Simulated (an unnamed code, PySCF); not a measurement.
# Si4H8: results and run times by method

Si4H8 (SMILES [SiH2]1[SiH2][SiH2][SiH2]1) has 12 atoms, and is taken here as neutral and with spin multiplicity 1. A run at the CCSD(T)/def2-TZVPP level (280 basis functions) finished in 86 s in the unnamed code, on 4 threads of an AMD EPYC 7B13 (Zen 3).

Neighbour distances: Si–Si 2.36 Å, Si–H 1.49 Å. Single points, computed with the unnamed code. Each one ran with 4 threads of an AMD EPYC 7B13 (Zen 3).

| Method | Basis | Energy (hartree) | Correlation energy (hartree) | HOMO–LUMO gap (eV) | Wall time | Notes |
| --- | --- | --- | --- | --- | --- | --- |
| LDA | def2-TZVPP (280 functions) | −1158.09848 | – | 4.31 | 1.4 s |  |
| revPBE-D4 | def2-TZVPP (280 functions) | −1162.59484 | – | 4.34 | 2.2 s |  |
| B97M-V | def2-TZVPP (280 functions) | −1162.51186 | – | 4.60 | 7.0 s |  |
| r²SCAN-D4 | def2-TZVPP (280 functions) | −1162.69515 | – | 4.68 | 4.0 s | also forces |
| HSE06-D4 | def2-TZVPP (280 functions) | −1162.29533 | – | 5.31 | 3.7 s |  |
| PBE0-D4 | def2-TZVPP (280 functions) | −1162.32327 | – | 6.08 | 3.5 s |  |
| r²SCANh-D4 | def2-TZVPP (280 functions) | −1162.68961 | – | 5.32 | 4.9 s |  |
| B2PLYP | def2-TZVPP (280 functions) | −1162.30134 | – | – | 6.0 s | 20 frozen orbitals |
| MP2 | def2-QZVPP (520 functions) | −1160.97151 | −0.52944 | – | 20 s | 20 frozen orbitals |
| RPA@PBE | def2-TZVPP (280 functions) | −1161.32734 | −0.98788 | – | 4.5 s | 20 frozen orbitals |
| CCSD(T) | def2-TZVPP (280 functions) | −1161.00176 | −0.59457 | – | 86 s | 20 frozen orbitals |

With matching settings and hardware, B2PLYP/def2-TZVPP took about 4.4 times as long as LDA/def2-TZVPP, RPA@PBE/def2-TZVPP about 3.3 times and CCSD(T)/def2-TZVPP about 63 times. No ratio to LDA/def2-TZVPP is drawn for r²SCAN-D4/def2-TZVPP or MP2/def2-QZVPP, since the runs differ in settings.

Another geometry was used too. Neighbour distances: Si–Si 2.37 Å, Si–H 1.50 Å. NMR calculations, run with PySCF 2.14.0 (with in-house routines). Settings: pcSseg-2 (284 functions); density fitting. Each run used 1 thread of an Arm Neoverse V1.

| Method | Mean H shielding (ppm) | HOMO–LUMO gap (eV) |
| --- | --- | --- |
| PBE | 26.69 | 4.43 |
| B3LYP | 27.14 | 5.82 |

The CCSD(T)/def2-TZVPP run was launched with `dft run in.yaml --threads 4 --pin off --events-out ev --progress --plain --max-ram 10444MiB`.

Each time is the wall time of a single run on a shared host, where other jobs can slow it. The times of the unnamed code are those of a development build of December 2026. Unless noted, its times include a search for a lower state from other starts. Results belong to these settings; their convergence is not shown here.
